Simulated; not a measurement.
# Timings for K4Cl4: PBE, RPA@PBE and more

K4Cl4 has 8 atoms, and is taken here as neutral and with spin multiplicity 1. A run at the RPA@PBE/def2-TZVP level (280 basis functions) took 7.0 s, on 4 threads of an Intel Xeon Platinum 8581C (Emerald Rapids), building on an earlier run. Every run below took under a minute.

Neighbour distances: K–K 4.12 Å, K–Cl 2.99 Å. Single points, computed with an electronic-structure code. Settings: no search from other starts. Hardware for each run: 4 threads of an Intel Xeon Platinum 8581C (Emerald Rapids).

| Method | Basis | Energy (hartree) | Correlation energy (hartree) | HOMO–LUMO gap (eV) | Wall time | Notes |
| --- | --- | --- | --- | --- | --- | --- |
| PBE-D4 | def2-TZVP (280 functions) | −4239.43535 | – | 4.76 | 3.9 s | started from an earlier run; also forces |
| r²SCAN-D4 | def2-TZVP (280 functions) | −4240.80977 | – | 5.71 | 6.5 s | started from an earlier run |
| HF | STO-3G (88 functions) | −4191.32467 | – | 12.82 | 0.40 s |  |
| CAM-B3LYP-D4 | def2-TZVP (280 functions) | −4241.23148 | – | 8.39 | 7.5 s | started from an earlier run |
| PBE0-D4 | def2-TZVP (280 functions) | −4239.78287 | – | 6.62 | 8.0 s | started from an earlier run |
| ωB97X-V | def2-TZVP (280 functions) | −4240.47650 | – | 10.12 | 15 s | started from an earlier run |
| MP2 | def2-TZVP (280 functions) | −4236.62282 | −1.43596 | – | 5.5 s | 40 frozen orbitals; started from an earlier run |
| RPA@PBE | def2-TZVP (280 functions) | −4237.38963 | −2.26543 | – | 7.0 s | 40 frozen orbitals; started from an earlier run |

No ratio to PBE-D4/def2-TZVP is drawn for the higher levels, since the runs differ in settings.

The RPA@PBE/def2-TZVP run was launched with `dft run in.yaml --threads 4 --pin off --events-out ev --progress --plain --max-ram 4787MiB`.

Times are wall-clock times, each measured once on a host shared with other jobs, which makes it rough. The program was a development build of December 2026, and later builds may differ in speed. Results belong to these settings; their convergence is not shown here.
